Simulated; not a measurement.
# The cost of calculations on AlP

The system is a periodic cell of composition AlP. A run at the HSE06 level (24 atoms, 1×1×1 shifted k mesh) needed 8.9 s, on one NVIDIA H100 GPU and 2 threads of an AMD EPYC 7R13 (Zen 3).

Cell: 24 atoms, space group F-43m, edges of 7.736, 7.736 and 11.604 Å, angles of 60°, 20.46 Å³ per atom. Single points with forces, populations and analysis of states, computed with an electronic-structure code. Settings: plane waves to 420 eV with PAW; a 1×1×1 shifted k mesh; no spin polarisation; symmetry off.
- PBEsol (also stress): 5.2 s on 2 threads of an AMD EPYC 7R13 (Zen 3); gap 1.93 eV, largest force 0.096 eV/Å
- HSE06: 8.9 s on one NVIDIA H100 GPU and 2 threads of an AMD EPYC 7R13 (Zen 3); largest force 0.092 eV/Å

No ratio is drawn from the two times, since the runs differ in hardware and settings. At one k point in this cell, the results of HSE06 may be off.

The HSE06 run was launched with `dft run in.yaml --threads 2 --pin off --max-ram 20900MiB --runs-dir r --events-out ev --progress --plain --backend cuda --devices 0, --max-vram 18GiB`.

Times are wall-clock times, each measured once on a shared host, where other jobs can slow it. Other jobs may have used the GPU too. The program was a development build of December 2026, and later builds may differ in speed. Gaps are read on the k mesh, which can miss the band edges. The 1×1×1 mesh is coarse, and a denser one would cost more. The results hold for the settings shown, and need not be converged.
